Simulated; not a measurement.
# What HF and r²SCAN cost for C5H8ClF

C5H8ClF (SMILES CC1CC(F)(Cl)C1) has 15 atoms, and is taken here as neutral and with spin multiplicity 1. A run at the r²SCAN-D4/def2-SVP level (142 basis functions) took 1.7 s, on 4 threads of an Arm Neoverse V1. Every run below took under ten seconds.

Neighbour distances: C–Cl 1.78 Å, C–F 1.37 Å, C–C 1.52 to 1.54 Å, C–H 1.09 Å. Single points, computed with an electronic-structure code. Hardware for each run: 4 threads of an Arm Neoverse V1.

| Method | Basis | Energy (hartree) | Wall time | Notes |
| --- | --- | --- | --- | --- |
| r²SCAN-D4 | def2-SVP (142 functions) | −754.81523 | 1.7 s | no search from other starts |
| HF | STO-3G (47 functions) | −744.31629 | 0.18 s |  |

No ratio is drawn from the two times, since the runs differ in settings.

The r²SCAN-D4/def2-SVP run was launched with `dft run input.yaml --threads 4 --pin off --max-ram 7830MiB --events-out events.jsonl --progress --plain --runs-dir runs`.

Times are wall-clock times, each measured once on a shared host, where other jobs can slow it. The program was a development build of December 2026, and later builds may differ in speed. Unless noted, its times include a search for a lower state from other starts. Results belong to these settings; their convergence is not shown here.
